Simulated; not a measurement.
# How long does r²SCAN take for InGeSiN?

InGeSiN (SMILES [Ge+]#[Si][N][In]) has 4 atoms, and is taken here with a charge of +1 and with spin multiplicity 2. A run at the r²SCAN-D4/def2-SVP level (90 basis functions) finished in 15 s, on 2 threads of an Intel Xeon 6975P-C (Granite Rapids). Every run below took under a minute.

Neighbour distances: In–N 2.32 Å, Ge–Si 2.40 Å, Si–N 1.59 Å. Single points, computed with an electronic-structure code. Settings: unrestricted. Hardware for each run: 2 threads of an Intel Xeon 6975P-C (Granite Rapids).

| Method | Basis | Energy (hartree) | Wall time | Notes |
| --- | --- | --- | --- | --- |
| r²SCAN-D4 | def2-SVP (90 functions) | −2610.70153 | 15 s | no search from other starts; core potential |
| HF | STO-3G (59 functions) | −8073.75596 | 17 s |  |

No ratio is drawn from the two times, since the runs differ in settings. ⟨S²⟩ of the unrestricted determinant reaches 1.82, against 0.75 for a pure spin state.

The r²SCAN-D4/def2-SVP run was launched with `dft run input.yaml --threads 2 --pin off --max-ram 4350MiB --events-out events.jsonl --progress --plain --runs-dir runs`.

Times are wall-clock times, each measured once on a shared host, where other jobs can slow it. The times of the program are those of a development build of December 2026. Unless noted, its times include a search for a lower state from other starts. Results belong to these settings; their convergence is not shown here.
